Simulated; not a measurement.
# SnH2Se2F2 at 2 levels of theory: results, times and hardware

SnH2Se2F2 (SMILES F[Se][Se][SnH2][F]) has 7 atoms, and is taken here as neutral and with spin multiplicity 1. A run at the r²SCAN-D4/def2-SVP level (128 basis functions) finished in 2.5 s, on 2 threads of an Arm Neoverse V2. Every run below took under ten seconds.

Neighbour distances include: Sn–Se 2.62 Å, Se–Se 2.22 Å, Sn–F 1.96 Å, Se–F 1.84 Å. Single points, computed with an electronic-structure code. Each run used 2 threads of an Arm Neoverse V2.
- r²SCAN-D4 (def2-SVP, 128 functions; no search from other starts; core potential): 2.5 s; energy −5217.55681 hartree, HOMO–LUMO gap 3.04 eV
- HF (STO-3G, 75 functions): 0.96 s; energy −10907.66749 hartree

No ratio is drawn from the two times, since the runs differ in settings.

The r²SCAN-D4/def2-SVP run was launched with `dft run input.yaml --threads 2 --pin off --max-ram 6090MiB --events-out events.jsonl --progress --plain --runs-dir runs`.

Times are wall-clock times, each measured once on a host shared with other jobs, which makes it rough. The program was a development build of December 2026, and later builds may differ in speed. Unless noted, its times include a search for a lower state from other starts. Results belong to these settings; their convergence is not shown here.
